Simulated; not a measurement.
# C12H5F3S5: results and run times by method

C12H5F3S5 (SMILES Fc1cc(-c2sc(-c3sc(S)cc3F)cc2F)sc1S) has 25 atoms, and is taken here as neutral and with spin multiplicity 1. A run at the RPA@PBE/def2-SVP level (325 basis functions) needed 19 s, on one NVIDIA H100 GPU and 2 threads of an AMD EPYC 7R13 (Zen 3), building on an earlier run. Every run below took under a minute.

Neighbour distances include: C–S 1.73 to 1.75 Å, C–F 1.34 Å, C–C 1.38 to 1.44 Å, S–H 1.35 to 1.36 Å. Single points, run with an electronic-structure code. Settings: no search from other starts. Each one ran with one NVIDIA H100 GPU and 2 threads of an AMD EPYC 7R13 (Zen 3).

| Method | Basis | Energy (hartree) | Correlation energy (hartree) | HOMO–LUMO gap (eV) | Wall time | Notes |
| --- | --- | --- | --- | --- | --- | --- |
| PBE-D4 | def2-SVP (325 functions) | −2747.91702 | – | 1.91 | 9.5 s | started from an earlier run |
| r²SCAN-D4 | def2-TZVP (680 functions) | −2750.61236 | – | 2.03 | 8.5 s | density fitting; started from an earlier run |
| HF | 6-31G (210 functions) | −2742.62821 | – | 7.98 | 12 s |  |
| B3LYP-D4 | 6-31G (210 functions) | −2750.39209 | – | 3.07 | 19 s |  |
| PBE0-D4 | def2-SVP (325 functions) | −2748.08259 | – | 3.32 | 11 s | started from an earlier run |
| MP2 | def2-SVP (325 functions) | −2744.73567 | −2.75807 | – | 15 s | 40 frozen orbitals; started from an earlier run |
| RPA@PBE | def2-SVP (325 functions) | −2745.98451 | −4.17715 | – | 19 s | 40 frozen orbitals; started from an earlier run |

No ratio to PBE-D4/def2-SVP is drawn for the higher levels, because of different settings or a start from an earlier run. A busy host probably lengthened several of these runs.

The RPA@PBE/def2-SVP run was launched with `dft run in.yaml --threads 2 --pin off --events-out ev --progress --plain --max-ram 32768MiB --backend cuda --devices 0, --max-vram 18GiB`.

Each time is the wall time of a single run on a shared host, where other jobs can slow it. Other jobs may have used the GPU too. The times of the program are those of a development build of December 2026. The results hold for the settings shown, and need not be converged.
